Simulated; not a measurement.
# How long does B3LYP take for GeH3OCl3?

GeH3OCl3 has 8 atoms, and is taken here as neutral and with spin multiplicity 1. A geometry optimisation at the B3LYP-D4/def2-SVP level (115 basis functions) needed 39 s, on 4 threads of an Arm Neoverse V2. Every run below took under a minute.

Neighbour distances at the start: Ge–Cl 2.14 to 2.17 Å, Ge–H 1.54 Å, O–H 0.97 to 0.98 Å. No bond of normal length joins GeHCl3 and H2O, which come within 1.87 Å. Geometry optimisation, computed with an electronic-structure code. Settings: def2-SVP (115 functions). B3LYP-D4 took 39 s on 4 threads of an Arm Neoverse V2. Result: energy −3534.10251 hartree, dipole 1.97 D.

Neighbour distances at the start: Ge–Cl 2.16 to 2.17 Å, Ge–H 1.54 Å, O–H 0.98 to 0.99 Å. No bond of normal length joins GeHCl3 and H2O, which come within 1.87 Å. Geometry optimisation, computed with an electronic-structure code. Settings: def2-SVP (115 functions). PBE took 33 s on 4 threads of an Arm Neoverse N1. Result: energy −3533.03909 hartree, dipole 1.95 D.

The B3LYP-D4 run was launched with `dft run input.yaml --threads 4 --pin off --max-ram 5120MiB --backend cpu --events-out ev --progress --plain --runs-dir out`.

Times are wall-clock times, each measured once on a shared host, where other jobs can slow it. The times of the program are those of a development build of December 2026. Unless noted, its times include a search for a lower state from other starts. Results belong to these settings; their convergence is not shown here.
